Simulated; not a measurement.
How long does PBE0 take for C8H12Nb?

C8H12Nb has 21 atoms, and is taken here with a charge of +1 and with spin multiplicity 3, which need not be its ground state. A run at the PBE0-D4/def2-TZVP level (360 basis functions) needed 2.6 min, on 4 threads of an Arm Neoverse V2. Every run below took under five minutes.

Neighbour distances: Nb–C 2.10 Å, C–C 1.35 Å, C–H 1.10 Å. Single points, run with an electronic-structure code. Settings: def2-TZVP (360 functions); unrestricted; no search from other starts; core potential. Hardware for each run: 4 threads of an Arm Neoverse V2.

Method     Energy (hartree)  Wall time  Notes
PBE-D4     −368.31212        51 s       started from an earlier run
r²SCAN-D4  −368.53647        2.6 min    started from an earlier run
PBE0-D4    −368.28399        2.6 min

No ratio to PBE-D4 is drawn for r²SCAN-D4 or PBE0-D4, because of different settings or a start from an earlier run.

The PBE0-D4 run was launched with:
    dft run in.yaml --threads 4 --pin off --events-out ev --progress --plain --max-ram 6963MiB

Each time is the wall time of a single run on a host shared with other jobs, which makes it rough. The program was a development build of December 2026, and later builds may differ in speed. Results belong to these settings; their convergence is not shown here.
